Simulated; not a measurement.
# How long does PBE0 take for Al9B?

Al9B has 10 atoms, and is taken here as neutral and with spin multiplicity 3, which need not be its ground state. A run at the PBE0-D4/def2-TZVP level (364 basis functions) finished in 77 s, on 4 threads of an Arm Neoverse V1. Every run below took under five minutes.

Neighbour distances: Al–Al 2.56 to 2.97 Å, Al–B 2.07 to 2.28 Å. Single points, run with an electronic-structure code. Settings: def2-TZVP (364 functions); unrestricted; no search from other starts. Hardware for each run: 4 threads of an Arm Neoverse V1.

| Method | Energy (hartree) | Wall time | Notes |
| --- | --- | --- | --- |
| PBE-D4 | −2205.64095 | 26 s | started from an earlier run |
| r²SCAN-D4 | −2206.58785 | 2.7 min | started from an earlier run |
| PBE0-D4 | −2205.80507 | 77 s |  |

No ratio to PBE-D4 is drawn for r²SCAN-D4 or PBE0-D4, because of different settings or a start from an earlier run.

The PBE0-D4 run was launched with `dft run in.yaml --threads 4 --pin off --events-out ev --progress --plain --max-ram 6963MiB`.

Each time is the wall time of a single run on a shared host, where other jobs can slow it. The program was a development build of December 2026, and later builds may differ in speed. Results belong to these settings; their convergence is not shown here.
